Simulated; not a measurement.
# What PBEsol and HSE06 cost for MoCd31S32

The system is a supercell of composition MoCd31S32 with a charge of +2 per cell. A run at the HSE06 level (64 atoms, 1×1×1 shifted k mesh) took 42 s, on one NVIDIA GB200 GPU and 8 threads of an Arm Neoverse V2. Every run below took under a minute.

Cell: 64 atoms, edges of 11.649 Å, angles of 90°, 24.70 Å³ per atom. Single point with forces, populations and analysis of states, computed with an electronic-structure code. Settings: plane waves to 420 eV with PAW; a 1×1×1 shifted k mesh; no spin polarisation; symmetry off. HSE06 took 42 s on one NVIDIA GB200 GPU and 8 threads of an Arm Neoverse V2. Result: gap 1.18 eV, largest force 0.056 eV/Å.

Starting cell: 64 atoms, edges of 11.649 Å, angles of 90°, 24.70 Å³ per atom. Its atoms' positions may differ from those above. Relaxation of the atoms, run with an electronic-structure code. Further output: populations. Settings: plane waves to 420 eV with PAW; a 1×1×1 shifted k mesh; no spin polarisation; symmetry off. PBEsol took 6.2 s on one NVIDIA GB200 GPU and 8 threads of an Arm Neoverse V2. Result: no gap.

The HSE06 run was launched with `dft run in.yaml --threads 8 --pin off --max-ram 118750MiB --runs-dir r --events-out ev --progress --plain --backend cuda --devices 0, --max-vram 170GiB`.

Times are wall-clock times, each measured once on a host shared with other jobs, which makes it rough. Other jobs may have used the GPU too. The program was a development build of December 2026, and later builds may differ in speed. Gaps lie between the cell's highest filled and lowest empty level on the k mesh. The 1×1×1 mesh is coarse, and a denser one would cost more. The results hold for the settings shown, and need not be converged.
